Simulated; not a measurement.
# The cost of calculations on OF

OF has 2 atoms, and is taken here with a charge of +1 and with spin multiplicity 5, which need not be its ground state. A run at the CCSD(T)/def2-QZVPP level (114 basis functions) finished in 4.0 s, on 4 threads of an Arm Neoverse V2. Every run below took under a minute.

No bond of normal length joins O and F, which come within 1.74 Å. Single points, computed with an electronic-structure code.

| Method | Basis | Energy (hartree) | Correlation energy (hartree) | Wall time | Hardware | Notes |
| --- | --- | --- | --- | --- | --- | --- |
| PBE | 6-31G (18 functions) | −174.11570 | – | 0.37 s | 1 thread, AMD EPYC 7R13 (Zen 3) | unrestricted |
| r²SCAN | 6-31G (18 functions) | −174.22088 | – | 0.76 s | 1 thread, AMD EPYC 7R13 (Zen 3) | unrestricted; also forces |
| HF | 6-31G (18 functions) | −173.67614 | – | 0.15 s | 1 thread, AMD EPYC 7R13 (Zen 3) | unrestricted |
| B3LYP | 6-31G (18 functions) | −174.28615 | – | 0.34 s | 1 thread, AMD EPYC 7R13 (Zen 3) | unrestricted |
| PBE0 | 6-31G (18 functions) | −174.12267 | – | 0.34 s | 1 thread, AMD EPYC 7R13 (Zen 3) | unrestricted; also forces |
| r²SCANh | 6-31G (18 functions) | −174.21413 | – | 0.70 s | 1 thread, AMD EPYC 7R13 (Zen 3) | unrestricted |
| B2PLYP | 6-31G (18 functions) | −174.13112 | – | 0.37 s | 1 thread, AMD EPYC 7R13 (Zen 3) | 2 frozen orbitals; unrestricted |
| RPA@PBE | 6-31G (18 functions) | −173.90648 | −0.26778 | 0.61 s | 1 thread, AMD EPYC 7R13 (Zen 3) | 2 frozen orbitals; unrestricted |
| CCSD(T) | 6-31G (18 functions) | −173.80527 | −0.12913 | 0.58 s | 1 thread, AMD EPYC 7R13 (Zen 3) | 2 frozen orbitals; unrestricted; also forces |
| CCSD(T) | def2-QZVPP (114 functions) | −174.14799 | −0.37734 | 4.0 s | 4 threads, Arm Neoverse V2 | 2 frozen orbitals; unrestricted |
| CCSDT(Q) | 6-31G (18 functions) | −173.80566 | −0.12950 | 3.6 s | 1 thread, AMD EPYC 7R13 (Zen 3) | 2 frozen orbitals; unrestricted |
| CCSDTQ | 6-31G (18 functions) | −173.80564 | −0.12948 | 30 s | 1 × NVIDIA H100 + 2 threads, AMD EPYC 7R13 (Zen 3) | 2 frozen orbitals; unrestricted |
| full CI | 6-31G (18 functions) | −173.80553 | – | 25 s | 1 × NVIDIA H100 + 2 threads, AMD EPYC 7R13 (Zen 3) | 2 frozen orbitals; restricted open-shell |

No ratio to PBE/6-31G is drawn for the higher levels, because of different hardware or settings or searches for a lower state. CCSDTQ/6-31G lies 0.37 millihartree below CCSD(T)/6-31G. A busy host probably lengthened the run of full CI/6-31G.

The CCSD(T)/def2-QZVPP run was launched with `dft run in.yaml --threads 4 --pin off --events-out ev --progress --plain --max-ram 9574MiB`.

Times are wall-clock times, each measured once on a shared host, where other jobs can slow it. Other jobs may have used the GPU too. The times of the program are those of a development build of December 2026. Unless noted, its times include a search for a lower state from other starts. Results belong to these settings; their convergence is not shown here.
